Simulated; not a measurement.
# How long does CCSD(T) take for C4H5F3S?

C4H5F3S (SMILES FC(F)(F)CC1CS1) has 13 atoms, and is taken here as neutral and with spin multiplicity 1. A run at the CCSD(T)/def2-SVP level (141 basis functions) took 34 s, on 4 threads of an Arm Neoverse V1.

Neighbour distances: C–S 1.82 Å, C–F 1.34 to 1.35 Å, C–C 1.48 to 1.51 Å, C–H 1.10 Å. Single points, run with an electronic-structure code. Each one ran with 4 threads of an Arm Neoverse V1.
- MP2 (def2-TZVPP, 329 functions; 12 frozen orbitals): 9.0 s; energy −852.00491 hartree, correlation energy −1.57685 hartree
- CCSD(T) (def2-SVP, 141 functions; 12 frozen orbitals): 34 s; energy −851.05090 hartree, correlation energy −1.30708 hartree

No ratio is drawn from the two times, since the runs differ in settings.

Another geometry was used too. Neighbour distances: C–S 1.80 Å, C–F 1.34 Å, C–C 1.48 to 1.52 Å, C–H 1.08 to 1.09 Å. Single point, run with an electronic-structure code. Settings: def2-SVP (141 functions); no search from other starts. r²SCAN-D4 took 1.9 s on 4 threads of an Arm Neoverse V1. Result: energy −852.44362 hartree.

The CCSD(T)/def2-SVP run was launched with `dft run input.yaml --threads 4 --pin off --max-ram 7830MiB --events-out events.jsonl --progress --plain --runs-dir runs`.

Each time is the wall time of a single run on a shared host, where other jobs can slow it. The program was a development build of December 2026, and later builds may differ in speed. Unless noted, its times include a search for a lower state from other starts. Results belong to these settings; their convergence is not shown here.
